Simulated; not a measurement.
# Timings for ScGa5: PBE and r²SCAN

The system is a crystal of composition ScGa5. A run at the r²SCAN level (6 atoms, 8×8×6 k mesh) took 40 s, on 1 thread of an Arm Neoverse V2. Every run below took under five minutes.

Cell: 6 atoms, space group P4/mmm, edges of 4.069, 4.069 and 6.781 Å, angles of 90°, 18.72 Å³ per atom. Single points with forces and stress, run with an electronic-structure code. Settings: an 8×8×6 k mesh; no spin polarisation. Each run used 1 thread of an Arm Neoverse V2.

| Method | Basis | Gap (eV) | Pressure (GPa) | Largest force (eV/Å) | Wall time | Notes |
| --- | --- | --- | --- | --- | --- | --- |
| PBE | PAW, 420 eV | none | 0.0 | 0.000 | 85 s | also bands on a path, DOS, Bader charges, populations and fields on a grid |
| r²SCAN | PAW, 500 eV | none | −2.5 | 0.033 | 40 s |  |

No ratio is drawn from the two times, since the runs differ in settings.

The r²SCAN run was launched with `dft run input.yaml --threads 1 --pin off --max-ram 2560MiB --backend cpu --events-out ev --progress --plain --runs-dir out`.

Each time is the wall time of a single run on a shared host, where other jobs can slow it. The times of the program are those of a development build of December 2026. Results belong to these settings; their convergence is not shown here.
